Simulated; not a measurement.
# Timings for ZnH2OBrCl: LDA and PBE0

ZnH2OBrCl has 6 atoms, and is taken here as neutral and with spin multiplicity 1. A geometry optimisation at the PBE0-D4/def2-SVP level (105 basis functions) needed 29 s, on 2 threads of an Arm Neoverse V2. Every run below took under a minute.

Neighbour distances at the start: Zn–Cl 2.21 Å, Zn–O 1.77 Å, Br–H 1.50 Å, O–H 0.97 Å. No bond of normal length joins ZnHOCl and HBr, which come within 2.57 Å. Geometry optimisation, computed with an electronic-structure code. Settings: def2-SVP (105 functions). PBE0-D4 took 29 s on 2 threads of an Arm Neoverse V2. Result: energy −4888.70322 hartree, dipole 2.07 D.

Neighbour distances at the start: Zn–Cl 2.06 Å, Zn–O 1.84 Å, Br–H 1.49 Å, O–H 0.98 Å. No bond of normal length joins ZnHOCl and HBr, which come within 2.25 Å. Geometry optimisation, run with an electronic-structure code. Settings: def2-SVP (105 functions). LDA took 26 s on 2 threads of an Arm Neoverse V1. Result: energy −4881.03044 hartree, dipole 4.51 D.

The PBE0-D4 run was launched with `dft run input.yaml --threads 2 --pin off --max-ram 3072MiB --backend cpu --events-out ev --progress --plain --runs-dir out`.

Times are wall-clock times, each measured once on a host shared with other jobs, which makes it rough. The times of the program are those of a development build of December 2026. Unless noted, its times include a search for a lower state from other starts. Results belong to these settings; their convergence is not shown here.
